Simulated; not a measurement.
# The cost of calculations on CH6GaSi

CH6GaSi has 9 atoms, and is taken here as neutral and with spin multiplicity 2. A run at the r²SCAN-D4/def2-SVP level (94 basis functions) took 1.9 s, on 2 threads of an Intel Xeon 6975P-C (Granite Rapids). Every run below took under ten seconds.

Neighbour distances: Ga–Si 2.70 Å, Si–C 1.92 Å, Si–H 1.48 to 1.49 Å, C–H 1.09 Å. No bond of normal length joins CH5GaSi and H, which come within 1.92 Å. Single points, computed with an electronic-structure code. Settings: unrestricted. Hardware for each run: 2 threads of an Intel Xeon 6975P-C (Granite Rapids).

| Method | Basis | Energy (hartree) | Wall time | Notes |
| --- | --- | --- | --- | --- |
| r²SCAN-D4 | def2-SVP (94 functions) | −2255.55914 | 1.9 s | no search from other starts |
| HF | STO-3G (38 functions) | −2227.41452 | 2.6 s |  |

No cost ratio is given, since the runs differ in settings. ⟨S²⟩ of the unrestricted determinant reaches 1.77, against 0.75 for a pure spin state.

The r²SCAN-D4/def2-SVP run was launched with `dft run input.yaml --threads 2 --pin off --max-ram 4350MiB --events-out events.jsonl --progress --plain --runs-dir runs`.

Each time is the wall time of a single run on a host shared with other jobs, which makes it rough. The program was a development build of December 2026, and later builds may differ in speed. Unless noted, its times include a search for a lower state from other starts. Results belong to these settings; their convergence is not shown here.
